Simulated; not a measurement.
# The cost of calculations on GeSiH4OCl

GeSiH4OCl has 8 atoms, and is taken here as neutral and with spin multiplicity 2. A run at the CCSD(T)/def2-QZVPP level (406 basis functions) took 1.7 min, on one NVIDIA H100 GPU and 1 thread of an AMD EPYC 7R13 (Zen 3).

Neighbour distances include: Ge–Cl 2.16 Å, Ge–O 1.76 Å, Si–O 1.67 Å, Ge–H 1.53 Å. Single points, computed with an electronic-structure code. Settings: unrestricted.

| Method | Basis | Energy (hartree) | Correlation energy (hartree) | Wall time | Hardware | Notes |
| --- | --- | --- | --- | --- | --- | --- |
| PBE | def2-TZVP (177 functions) | −2903.68880 | – | 6.5 s | 1 thread, AMD EPYC 7R13 (Zen 3) |  |
| r²SCAN | def2-TZVP (177 functions) | −2904.33036 | – | 15 s | 1 thread, AMD EPYC 7R13 (Zen 3) |  |
| B3LYP | def2-TZVP (177 functions) | −2904.51457 | – | 11 s | 1 thread, AMD EPYC 7R13 (Zen 3) |  |
| PBE0 | def2-TZVP (177 functions) | −2903.81131 | – | 11 s | 1 thread, AMD EPYC 7R13 (Zen 3) |  |
| ωB97M-V | def2-TZVP (177 functions) | −2904.23883 | – | 33 s | 1 thread, AMD EPYC 7R13 (Zen 3) |  |
| B2PLYP | def2-TZVP (177 functions) | −2903.71471 | – | 15 s | 1 thread, AMD EPYC 7R13 (Zen 3) | 25 frozen orbitals |
| CCSD(T) | def2-TZVPP (219 functions) | −2901.83854 | −0.71536 | 7.0 s | 1 × NVIDIA H100 + 1 thread, AMD EPYC 7R13 (Zen 3) | 25 frozen orbitals |
| CCSD(T) | def2-QZVPP (406 functions) | −2901.96001 | −0.76852 | 1.7 min | 1 × NVIDIA H100 + 1 thread, AMD EPYC 7R13 (Zen 3) | 25 frozen orbitals |

No ratio to PBE/def2-TZVP is drawn for the higher levels, because of different hardware or settings or searches for a lower state.

The CCSD(T)/def2-QZVPP run was launched with `dft run in.yaml --threads 1 --pin off --events-out ev --progress --plain --max-ram 24576MiB --backend cuda --devices 0, --max-vram 18GiB`.

Each time is the wall time of a single run on a host shared with other jobs, which makes it rough. Other jobs may have used the GPU too. The times of the program are those of a development build of December 2026. Unless noted, its times include a search for a lower state from other starts. Results belong to these settings; their convergence is not shown here.
